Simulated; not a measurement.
# C5H7 at 2 levels of theory: results, times and hardware

C5H7 (SMILES [C-]#CC(C)C) has 12 atoms, and is taken here with a charge of −1 and with spin multiplicity 3, which need not be its ground state. A run at the PBE0/def2-TZVPD level (248 basis functions) needed 37 s, on 4 threads of an Arm Neoverse V1. Every run below took under a minute.

Neighbour distances: C–C 1.25 to 1.53 Å, C–H 1.10 to 1.11 Å. Single point, run with an electronic-structure code. Settings: def2-TZVPD (248 functions); unrestricted. PBE0 took 37 s on 4 threads of an Arm Neoverse V1. Result: energy −194.34235 hartree.

Another geometry was used too. Neighbour distances: C–C 1.23 to 1.54 Å, C–H 1.09 to 1.11 Å. Single point, run with an electronic-structure code. Settings: def2-SVPD (156 functions); unrestricted; no search from other starts. r²SCAN-D4 took 7.2 s on 4 threads of an Arm Neoverse V1. Result: energy −194.24130 hartree.

The PBE0/def2-TZVPD run was launched with `dft run input.yaml --threads 4 --pin off --max-ram 7830MiB --events-out events.jsonl --progress --plain --runs-dir runs`.

Times are wall-clock times, each measured once on a host shared with other jobs, which makes it rough. The times of the program are those of a development build of December 2026. Unless noted, its times include a search for a lower state from other starts. Results belong to these settings; their convergence is not shown here.
